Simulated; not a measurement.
# The cost of calculations on CH4ClFMg

CH4ClFMg has 8 atoms, and is taken here as neutral and with spin multiplicity 1. A geometry optimisation at the B3LYP-D4/6-31G* level (76 basis functions) finished in 16 s, on 2 threads of an Intel Xeon Platinum 8375C (Ice Lake).

Neighbour distances at the start: Mg–Cl 2.39 Å, Mg–C 2.07 Å, F–H 0.92 Å, C–H 1.10 Å. No bond of normal length joins CH3ClMg and HF, which come within 2.63 Å. Geometry optimisation, run with an electronic-structure code. Settings: 6-31G* (76 functions). B3LYP-D4 took 16 s on 2 threads of an Intel Xeon Platinum 8375C (Ice Lake). Result: energy −800.73000 hartree, dipole 1.64 D.

Neighbour distances at the start: Mg–Cl 2.22 Å, Mg–C 2.16 Å, F–H 0.92 Å, C–H 1.11 to 1.12 Å. No bond of normal length joins CH3ClMg and HF, which come within 2.06 Å. Geometry optimisation, computed with an electronic-structure code. Settings: def2-SVP (84 functions); unrestricted. PBE took 26 s on 2 threads of an AMD EPYC 9R45 (Zen 5). Result: energy −799.98295 hartree, dipole 2.96 D.

The B3LYP-D4/6-31G* run was launched with `dft run input.yaml --threads 2 --pin off --max-ram 3072MiB --backend cpu --events-out ev --progress --plain --runs-dir out`.

Each time is the wall time of a single run on a host shared with other jobs, which makes it rough. The times of the program are those of a development build of December 2026. Unless noted, its times include a search for a lower state from other starts. The results hold for the settings shown, and need not be converged.
